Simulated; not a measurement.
Timings for CH7BFInOSi: BLYP, CCSD(T) and more

CH7BFInOSi (SMILES B[O][In]([F])[CH2][SiH3]) has 13 atoms, and is taken here as neutral and with spin multiplicity 1. A run at the CCSD(T)/def2-TZVPP level (314 basis functions) took 18 s, on one NVIDIA H100 GPU and 2 threads of an AMD EPYC 7R13 (Zen 3). Every run below took under a minute.

Neighbour distances include: In–F 1.95 Å, In–O 1.99 Å, In–C 2.12 Å, Si–C 1.87 Å. Single points, computed with an electronic-structure code. Settings: core potential. Each one ran with one NVIDIA H100 GPU and 2 threads of an AMD EPYC 7R13 (Zen 3).

Method        Basis                       Energy (hartree)  Correlation energy (hartree)  HOMO–LUMO gap (eV)  Dipole (D)  Wall time  Notes
BLYP-D4       def2-TZVPP (314 functions)  −721.96509        –                             3.51                –           4.0 s
revPBE-D4     def2-TZVPP (314 functions)  −721.98205        –                             3.63                –           4.3 s
B97M-V        def2-TZVPP (314 functions)  −721.93073        –                             3.95                –           6.0 s
r²SCAN-D4     def2-TZVPP (314 functions)  −721.97592        –                             4.06                4.33        8.5 s      also forces
CAM-B3LYP-D4  def2-TZVPP (314 functions)  −721.95857        –                             8.19                –           9.0 s
HSE06-D4      def2-TZVPP (314 functions)  −721.64685        –                             5.05                –           7.0 s
PBE0-D4       def2-TZVPP (314 functions)  −721.66737        –                             5.82                –           4.4 s
B2PLYP        def2-TZVPP (314 functions)  −721.55225        –                             –                   –           7.0 s      13 frozen orbitals
MP2           def2-QZVPP (590 functions)  −720.72968        −1.43705                      –                   –           9.5 s      13 frozen orbitals
CCSD(T)       def2-TZVPP (314 functions)  −720.52400        −1.25433                      –                   –           18 s       13 frozen orbitals

No ratio to BLYP-D4/def2-TZVPP is drawn for the higher levels, because of different settings or a GPU on a shared host.

The CCSD(T)/def2-TZVPP run was launched with:
    dft run in.yaml --threads 2 --pin off --events-out ev --progress --plain --max-ram 32768MiB --backend cuda --devices 0, --max-vram 18GiB

Each time is the wall time of a single run on a host shared with other jobs, which makes it rough. Other jobs may have used the GPU too. The program was a development build of December 2026, and later builds may differ in speed. Unless noted, its times include a search for a lower state from other starts. The results hold for the settings shown, and need not be converged.
